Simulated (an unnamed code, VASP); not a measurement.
Al16N16O: results and run times by method

The system is a supercell of composition Al16N16O with a charge of −2 per cell. A run at the HSE06 level (33 atoms, 1×1×1 shifted k mesh) took 6.0 s in the unnamed code, on one NVIDIA H100 GPU and 2 threads of an AMD EPYC 7R13 (Zen 3), building on an earlier run.

Cell: 33 atoms, edges of 6.260, 6.260 and 10.036 Å, angles of 90°, 90° and 120°, 10.32 Å³ per atom. Single points with forces, run with the unnamed code. Settings: a 1×1×1 shifted k mesh; no spin polarisation. Each one ran with one NVIDIA H100 GPU and 2 threads of an AMD EPYC 7R13 (Zen 3).

Method  Basis        Gap (eV)  Largest force (eV/Å)  Wall time  Notes
LDA     PAW, 420 eV  3.97      0.230                 8.8 s
PBE     PAW, 550 eV  4.06      0.013                 20 s
r²SCAN  PAW, 500 eV  4.67      0.279                 14 s
HSE06   PAW, 420 eV  5.52      0.268                 6.0 s      started from an earlier run; also populations and analysis of states

No ratio to PBE is drawn for r²SCAN or HSE06, since the runs differ in settings. From LDA to HSE06 the gap goes from 3.97 to 5.52 eV.

The cell is the same as above. Single points with forces and stress, run with VASP 6.6.1. Settings: no spin polarisation.

Method  Basis                   k mesh         Largest force (eV/Å)  Hardware                                 Notes
PBE     PAW (Al, N, O), 520 eV  1×1×1          0.771                 1 MPI rank, Intel Xeon (Emerald Rapids)
r²SCAN  PAW (Al, N, O), 580 eV  1×1×1 shifted  0.262                 1 MPI rank, Intel Xeon                   symmetry off; also fields on a grid
HSE06   PAW (Al, N, O), 520 eV  1×1×1 shifted  0.227                 1 MPI rank, Intel Xeon                   PRECFOCK = Fast; symmetry off

Each step of the HSE06 (VASP) run was launched with:
    mpirun -np 1 vasp_std > vasp.out

Each time is the wall time of a single run on a host shared with other jobs, which makes it rough. Other jobs may have used the GPU too. The times of the unnamed code are those of a development build of December 2026. Gaps lie between the cell's highest filled and lowest empty level on the k mesh. The 1×1×1 mesh is coarse, and a denser one would cost more. The results hold for the settings shown, and need not be converged.
